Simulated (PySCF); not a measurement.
# The cost of calculations on C3H10FGa

C3H10FGa has 15 atoms, and is taken here as neutral and with spin multiplicity 1. A run at the CCSD(T)/def2-SVP level (138 basis functions) took 2.4 min in PySCF, on 2 threads of an Intel Xeon 6975P-C (Granite Rapids). Every run below took under five minutes.

Neighbour distances: Ga–F 2.08 Å, Ga–C 1.96 to 2.16 Å, Ga–H 1.88 Å, C–H 1.09 to 1.10 Å. The geometry comes from a search for a transition state. Single points, run with PySCF 2.14.0. Settings: density fitting. Each one ran with 2 threads of an Intel Xeon 6975P-C (Granite Rapids).

| Method | Basis | Energy (hartree) | Correlation energy (hartree) | HOMO–LUMO gap (eV) | Dipole (D) | Wall time | Notes |
| --- | --- | --- | --- | --- | --- | --- | --- |
| PBE-D4 | def2-TZVPP (312 functions) | −2144.57435 | – | 6.11 | 1.66 | 25 s |  |
| SVWN5 | def2-TZVPP (312 functions) | −2140.32572 | – | 6.02 | 1.73 | 19 s |  |
| r²SCAN-D4 | def2-TZVPP (312 functions) | −2145.00518 | – | 6.73 | 1.70 | 46 s |  |
| B3LYP-D4 | def2-TZVPP (312 functions) | −2145.20654 | – | 7.66 | 1.73 | 17 s |  |
| PBE0-D4 | def2-TZVPP (312 functions) | −2144.63533 | – | 8.17 | 1.75 | 18 s |  |
| ωB97M-V | def2-TZVPP (312 functions) | −2144.91145 | – | 11.87 | 1.71 | 2.0 min |  |
| B2PLYP | def2-TZVPP (312 functions) | −2144.58733 | – | – | – | 19 s | 13 frozen orbitals |
| MP2 | def2-TZVPP (312 functions) | −2143.24863 | −1.07093 | – | – | 5.7 s | 13 frozen orbitals |
| CCSD(T) | def2-SVP (138 functions) | −2142.61971 | −0.94955 | – | – | 2.4 min | 13 frozen orbitals |

With matching settings and hardware, ωB97M-V/def2-TZVPP took about 4.7 times as long as PBE-D4/def2-TZVPP, B2PLYP/def2-TZVPP about 0.76 times and MP2/def2-TZVPP about 0.23 times. A ratio under one can come from fewer iterations or a quieter host. No ratio to PBE-D4/def2-TZVPP is drawn for CCSD(T)/def2-SVP, since the runs differ in settings.

The CCSD(T)/def2-SVP run was launched with `python input.py`.

Times are wall-clock times, each measured once on a host shared with other jobs, which makes it rough. The results hold for the settings shown, and need not be converged.
